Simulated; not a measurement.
# The cost of calculations on Sr8Zr8NO23

The system is a supercell of composition Sr8Zr8NO23 with a charge of +1 per cell. A run at the HSE06 level (40 atoms, 1×1×1 shifted k mesh) needed 12 s, on one NVIDIA GB200 GPU and 8 threads of an Arm Neoverse V2. Every run below took under a minute.

Cell: 40 atoms, edges of 8.260 Å, angles of 90°, 14.09 Å³ per atom. Single point with forces, populations and analysis of states, computed with an electronic-structure code. Settings: plane waves to 420 eV with PAW; a 1×1×1 shifted k mesh; spin-polarised; symmetry off. HSE06 took 12 s on one NVIDIA GB200 GPU and 8 threads of an Arm Neoverse V2. Result: gap 2.45 eV, largest force 0.912 eV/Å, net moment 2.00 μB.

The forces show that the atoms are well away from equilibrium.

Starting cell: 40 atoms, edges of 8.260 Å, angles of 90°, 14.09 Å³ per atom. Its atoms' positions may differ from those above. Relaxation of the atoms, computed with an electronic-structure code. Further output: populations. Settings: plane waves to 420 eV with PAW; a 1×1×1 shifted k mesh; spin-polarised; symmetry off. PBEsol took 13 s on one NVIDIA GB200 GPU and 8 threads of an Arm Neoverse V2. Result: gap 0.78 eV, net moment 2.00 μB.

The HSE06 run was launched with `dft run in.yaml --threads 8 --pin off --max-ram 118750MiB --runs-dir r --events-out ev --progress --plain --backend cuda --devices 0, --max-vram 170GiB`.

Times are wall-clock times, each measured once on a shared host, where other jobs can slow it. Other jobs may have used the GPU too. The program was a development build of December 2026, and later builds may differ in speed. With spin, its times can include a search for a lower state. Gaps lie between the cell's highest filled and lowest empty level on the k mesh. The 1×1×1 mesh is coarse, and a denser one would cost more. Results belong to these settings; their convergence is not shown here.
